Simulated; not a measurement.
# Ge2SiH7Br: results and run times by method

Ge2SiH7Br (SMILES [GeH3][SiH2][GeH2][Br]) has 11 atoms, and is taken here as neutral and with spin multiplicity 1. A run at the CCSD(T)/def2-SVP level (149 basis functions) finished in 99 s, on 2 threads of an Intel Xeon at 2.5 GHz (Skylake/Cascade Lake). Every run below took under five minutes.

Neighbour distances: Ge–Br 2.34 Å, Ge–Si 2.38 Å, Ge–H 1.53 to 1.54 Å, Si–H 1.49 to 1.50 Å. Single points, run with an electronic-structure code. Each one ran with 2 threads of an Intel Xeon at 2.5 GHz (Skylake/Cascade Lake).

| Method | Basis | Energy (hartree) | Correlation energy (hartree) | Wall time | Notes |
| --- | --- | --- | --- | --- | --- |
| MP2 | def2-TZVPP (284 functions) | −7017.14066 | −0.92373 | 38 s | 32 frozen orbitals |
| CCSD(T) | def2-SVP (149 functions) | −7016.12737 | −0.85899 | 99 s | 32 frozen orbitals |

No ratio is drawn from the two times, since the runs differ in settings.

Another geometry was used too. Neighbour distances: Ge–Br 2.30 Å, Ge–Si 2.34 to 2.37 Å, Ge–H 1.49 to 1.53 Å, Si–H 1.46 to 1.47 Å. Single point, run with an electronic-structure code. Settings: def2-SVP (149 functions); no search from other starts. r²SCAN-D4 took 6.9 s on 2 threads of an Intel Xeon at 2.5 GHz (Skylake/Cascade Lake). Result: energy −7020.92878 hartree, HOMO–LUMO gap 5.58 eV.

The CCSD(T)/def2-SVP run was launched with `dft run input.yaml --threads 2 --pin off --max-ram 5220MiB --events-out events.jsonl --progress --plain --runs-dir runs`.

Times are wall-clock times, each measured once on a host shared with other jobs, which makes it rough. The program was a development build of December 2026, and later builds may differ in speed. Unless noted, its times include a search for a lower state from other starts. Results belong to these settings; their convergence is not shown here.
